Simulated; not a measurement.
# Timings for B2SiH5: PBE, CCSD(T) and more

B2SiH5 has 8 atoms, and is taken here with a charge of −1 and with spin multiplicity 1. A run at the CCSD(T)/def2-TZVPPD level (207 basis functions) needed 22 s, on 2 threads of an Intel Xeon 6975P-C (Granite Rapids). Every run below took under a minute.

Neighbour distances: B–Si 1.97 Å, B–B 1.61 Å, Si–H 1.50 to 1.51 Å, B–H 1.20 to 1.34 Å. Single points, computed with an electronic-structure code. Settings: def2-TZVPPD (207 functions). Hardware for each run: 2 threads of an Intel Xeon 6975P-C (Granite Rapids).
- PBE-D4: 1.7 s; energy −341.95786 hartree
- r²SCAN-D4: 2.5 s; energy −342.13069 hartree
- B3LYP-D4: 2.8 s; energy −342.23456 hartree
- PBE0-D4: 2.1 s; energy −341.99996 hartree, HOMO–LUMO gap 4.40 eV
- ωB97M-V: 7.5 s; energy −342.12519 hartree
- CCSD(T) (7 frozen orbitals): 22 s; energy −341.59610 hartree, correlation energy −0.44055 hartree

With matching settings and hardware, r²SCAN-D4 took about 1.4 times as long as PBE-D4, ωB97M-V about 4.4 times and CCSD(T) about 13 times.

The CCSD(T) run was launched with `dft run in.yaml --threads 2 --pin off --events-out ev --progress --plain --max-ram 4352MiB`.

Each time is the wall time of a single run on a host shared with other jobs, which makes it rough. The program was a development build of December 2026, and later builds may differ in speed. Unless noted, its times include a search for a lower state from other starts. Results belong to these settings; their convergence is not shown here.
